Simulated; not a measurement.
# Si2S2: results and run times by method

Si2S2 has 4 atoms, and is taken here as neutral and with spin multiplicity 1. A run at the CCSD(T)/def2-TZVPP level (168 basis functions) finished in 8.5 s, on 4 threads of an Arm Neoverse V2, building on an earlier run.

Neighbour distances: Si–S 2.17 Å. Single points, run with an electronic-structure code. Settings: no search from other starts; started from an earlier run. Each one ran with 4 threads of an Arm Neoverse V2.

| Method | Basis | Energy (hartree) | Correlation energy (hartree) | HOMO–LUMO gap (eV) | Dipole (D) | Wall time | Notes |
| --- | --- | --- | --- | --- | --- | --- | --- |
| LDA | def2-TZVP (148 functions) | −1370.45393 | – | 1.87 | – | 0.50 s |  |
| PBE-D4 | def2-TZVP (148 functions) | −1374.85782 | – | 1.93 | – | 0.75 s |  |
| r²SCAN-D4 | def2-TZVP (148 functions) | −1375.36571 | – | 2.14 | – | 1.9 s |  |
| HF | def2-TZVP (148 functions) | −1373.01996 | – | 8.78 | – | 0.65 s |  |
| HSE06-D4 | def2-TZVP (148 functions) | −1374.93574 | – | 2.86 | – | 1.2 s |  |
| PBE0-D4 | def2-TZVP (148 functions) | −1374.96256 | – | 3.62 | 0.22 | 1.4 s | also forces |
| ωB97X-V | def2-TZVP (148 functions) | −1375.24471 | – | 7.70 | – | 2.8 s |  |
| MP2 | def2-TZVP (148 functions) | −1373.54694 | −0.52697 | – | – | 1.2 s | 20 frozen orbitals |
| RPA@PBE | def2-TZVP (148 functions) | −1373.86067 | −0.89792 | – | – | 2.0 s | 20 frozen orbitals |
| CCSD(T) | def2-TZVPP (168 functions) | −1373.63058 | −0.61016 | – | – | 8.5 s | 20 frozen orbitals |

No ratio to PBE-D4/def2-TZVP is drawn for the higher levels, because of different settings or a start from an earlier run.

The CCSD(T)/def2-TZVPP run was launched with `dft run in.yaml --threads 4 --pin off --events-out ev --progress --plain --max-ram 3916MiB`.

Each time is the wall time of a single run on a shared host, where other jobs can slow it. The program was a development build of December 2026, and later builds may differ in speed. Results belong to these settings; their convergence is not shown here.
